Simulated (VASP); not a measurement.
# How long does r²SCAN take for LuCd?

The system is a crystal of composition LuCd. A relaxation of cell and atoms at the r²SCAN level (2 atoms, 10×10×10 k mesh) finished in 11 min in VASP, with 1 MPI rank on an AMD EPYC (Zen 5).

Starting cell: 2 atoms, space group Pm-3m, edges of 3.641 Å, angles of 90°, 24.13 Å³ per atom. Relaxations of cell and atoms, computed with VASP 6.6.1. Settings: no spin polarisation.

| Method | Basis | k mesh | Relaxed volume (Å³/atom) | Gap (eV) | Wall time | Hardware |
| --- | --- | --- | --- | --- | --- | --- |
| PBEsol | PAW (Cd, Lu), 600 eV | 14×14×14 | 23.54 | none | 19 min | 1 MPI rank, Intel Xeon Platinum 8488C (Sapphire Rapids) |
| r²SCAN | PAW (Cd, Lu), 600 eV | 10×10×10 | 24.29 | none | 11 min | 1 MPI rank, AMD EPYC (Zen 5) |
| r²SCAN | PAW (Cd, Lu), 660 eV | 12×12×12 | 24.28 | none | 29 min | 1 MPI rank, Intel Xeon |

No ratio to PBEsol is drawn for r²SCAN (10×10×10 mesh) or r²SCAN (12×12×12 mesh), since the runs differ in hardware and settings. The time of r²SCAN (10×10×10 mesh) includes a first step with PBE, which took 37 s. The time of r²SCAN (12×12×12 mesh) includes a first relaxation with PBE, which took 18 min.

Each step of the r²SCAN (10×10×10 mesh) run was launched with `mpirun -np 1 vasp_std > vasp.out`.

Each time is the wall time of a single run on a host shared with other jobs, which makes it rough. Results belong to these settings; their convergence is not shown here.
